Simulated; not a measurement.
# The cost of calculations on LiGeNH2O

LiGeNH2O (SMILES [NH]=[Ge+][Li-][OH]) has 6 atoms, and is taken here as neutral and with spin multiplicity 1. A run at the r²SCAN-D4/def2-SVP level (79 basis functions) finished in 3.6 s, on 2 threads of an Intel Xeon at 2.5 GHz (Skylake/Cascade Lake). Every run below took under ten seconds.

Neighbour distances include: Ge–N 1.64 Å, Li–Ge 2.70 Å, Li–O 1.60 Å, O–H 0.95 Å. Single points, computed with an electronic-structure code. Each run used 2 threads of an Intel Xeon at 2.5 GHz (Skylake/Cascade Lake).

| Method | Basis | Energy (hartree) | HOMO–LUMO gap (eV) | Wall time | Notes |
| --- | --- | --- | --- | --- | --- |
| r²SCAN-D4 | def2-SVP (79 functions) | −2215.27714 | 4.09 | 3.6 s | no search from other starts |
| HF | STO-3G (35 functions) | −2187.79191 | – | 0.95 s |  |

No cost ratio is given, since the runs differ in settings.

The r²SCAN-D4/def2-SVP run was launched with `dft run input.yaml --threads 2 --pin off --max-ram 4350MiB --events-out events.jsonl --progress --plain --runs-dir runs`.

Each time is the wall time of a single run on a shared host, where other jobs can slow it. The times of the program are those of a development build of December 2026. Unless noted, its times include a search for a lower state from other starts. Results belong to these settings; their convergence is not shown here.
